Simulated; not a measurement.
Timings for GaH5OF2: PBE and r²SCAN

GaH5OF2 has 9 atoms, and is taken here as neutral and with spin multiplicity 1. A geometry optimisation at the r²SCAN/def2-SVP level (99 basis functions) finished in 62 s, on 2 threads of an Arm Neoverse V1. Every run below took under five minutes.

Neighbour distances at the start: Ga–O 1.85 Å, Ga–H 1.55 Å, F–H 0.91 to 0.92 Å, O–H 0.97 Å. No bond of normal length joins GaH3O, HF and HF, which come within 2.17 Å. Geometry optimisation, computed with an electronic-structure code. Settings: def2-SVP (99 functions). r²SCAN took 62 s on 2 threads of an Arm Neoverse V1. Result: energy −2202.25045 hartree, dipole 2.70 D.

Neighbour distances at the start: Ga–O 1.86 Å, Ga–H 1.56 to 1.57 Å, F–H 0.92 Å, O–H 0.98 Å. No bond of normal length joins GaH3O, HF and HF, which come within 2.17 Å. Geometry optimisation, run with an electronic-structure code. Settings: def2-SVP (99 functions). PBE-D4 took 22 s on 2 threads of an Intel Xeon Platinum 8488C (Sapphire Rapids). Result: energy −2201.81338 hartree, dipole 2.53 D.

The r²SCAN run was launched with:
    dft run input.yaml --threads 2 --pin off --max-ram 3072MiB --backend cpu --events-out ev --progress --plain --runs-dir out

Times are wall-clock times, each measured once on a host shared with other jobs, which makes it rough. The program was a development build of December 2026, and later builds may differ in speed. Unless noted, its times include a search for a lower state from other starts. The results hold for the settings shown, and need not be converged.
